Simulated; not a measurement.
# How long does HSE06 take for Si18N23HS?

The system is a supercell of composition Si18N23HS. A run at the HSE06 level (43 atoms, 1×1×1 shifted k mesh) took 38 s, on 7 threads of an Arm Neoverse V2.

Starting cell: 43 atoms, edges of 7.625, 7.625 and 8.731 Å, angles of 90°, 90° and 120°, 10.22 Å³ per atom. Relaxation of the atoms, run with an electronic-structure code. Further output: populations. Settings: plane waves to 420 eV with PAW; a 1×1×1 shifted k mesh; no spin polarisation; symmetry off. PBEsol took 30 s on 7 threads of an Arm Neoverse V2. Result: gap 3.72 eV.

Cell: 43 atoms, edges of 7.625, 7.625 and 8.731 Å, angles of 90°, 90° and 120°, 10.22 Å³ per atom. Its atoms' positions may differ from those above. Single point with forces, populations and analysis of states, computed with an electronic-structure code. Settings: plane waves to 420 eV with PAW; a 1×1×1 shifted k mesh; no spin polarisation; symmetry off. HSE06 took 38 s on 7 threads of an Arm Neoverse V2. Result: gap 5.22 eV, largest force 0.341 eV/Å.

The HSE06 run was launched with `dft run in.yaml --threads 7 --pin off --max-ram 13300MiB --runs-dir r --events-out ev --progress --plain`.

Times are wall-clock times, each measured once on a shared host, where other jobs can slow it. The program was a development build of December 2026, and later builds may differ in speed. Gaps lie between the cell's highest filled and lowest empty level on the k mesh. The 1×1×1 mesh is coarse, and a denser one would cost more. The results hold for the settings shown, and need not be converged.
